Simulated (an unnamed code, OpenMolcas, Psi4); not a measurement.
# Timings for BF2: PBE, CCSD(T) and more

BF2 (SMILES F[B+]F) has 3 atoms, and is taken here with a charge of +1 and with spin multiplicity 3, which need not be its ground state.

Neighbour distances: B–F 1.22 Å. Single points, run with the unnamed code. Settings: STO-3G (15 functions); unrestricted. Each one ran with 1 thread of an Arm Neoverse V1.

| Method | Energy (hartree) | Correlation energy (hartree) | Wall time | Notes |
| --- | --- | --- | --- | --- |
| BLYP | −220.72201 | – | 28 s |  |
| PBE | −220.55564 | – | 32 s |  |
| r²SCAN | −220.71161 | – | 65 s |  |
| HF | −219.90420 | – | 0.76 s |  |
| B3LYP | −220.75933 | – | 7.5 s |  |
| HSE06 | −220.57019 | – | 6.6 s |  |
| PBE0 | −220.57784 | – | 2.9 s |  |
| B2PLYP | −220.51790 | – | 29 s | 3 frozen orbitals |
| MP2 | −219.97372 | −0.06952 | 1.1 s | 3 frozen orbitals |
| RPA@PBE | −220.11087 | −0.23984 | 35 s | 3 frozen orbitals |
| CCSD(T) | −220.01354 | −0.10934 | 1.4 s | 3 frozen orbitals |
| full CI | −220.01791 | – | 4.2 s | 3 frozen orbitals |

No ratio to PBE is drawn for the higher levels, because of different settings or searches for a lower state. MP2 gives 64 % of the correlation energy of CCSD(T). The T1 diagnostic reaches 0.082, so coupled cluster is less dependable here than usual.

Another geometry was used too. Neighbour distances: B–F 1.23 Å. Single points, computed with Psi4 1.11. Settings: cc-pVTZ (90 functions); unrestricted. Each one ran with 1 thread of an Intel Xeon at 2.5 GHz (Skylake/Cascade Lake).

| Method | Energy (hartree) | Correlation energy (hartree) | Notes |
| --- | --- | --- | --- |
| PBE | −223.71851 | – | also forces |
| TPSS | −223.95353 | – | also forces |
| HF | −222.94376 | – | also forces |
| TPSSh | −223.92196 | – | also forces |
| B2PLYP | −223.78592 | – | 3 frozen orbitals; density fitting for correlation |
| MP2 | −223.50237 | −0.55861 | 3 frozen orbitals |
| MP3 | −223.50468 | −0.56092 | 3 frozen orbitals |
| CCSD(T) | −223.53998 | −0.59623 | 3 frozen orbitals |

MP2 gives 94 % of the correlation energy of CCSD(T).

The geometry is the same as just above. Single points, computed with OpenMolcas 26.06. Settings: cc-pVTZ (90 functions); unrestricted. Each one ran with 1 thread of an Intel Xeon Platinum 8259CL (Cascade Lake).

| Method | Energy (hartree) |
| --- | --- |
| PBE | −223.71199 |
| r²SCAN | −223.83159 |
| HF | −222.94376 |
| B3LYP | −223.92419 |

The CCSD(T)/cc-pVTZ run was launched with `psi4 -n 1 input.inp input.out`.

Times are wall-clock times, each measured once on a shared host, where other jobs can slow it. The times of the unnamed code are those of a development build of December 2026. Unless noted, its times include a search for a lower state from other starts. Results belong to these settings; their convergence is not shown here.
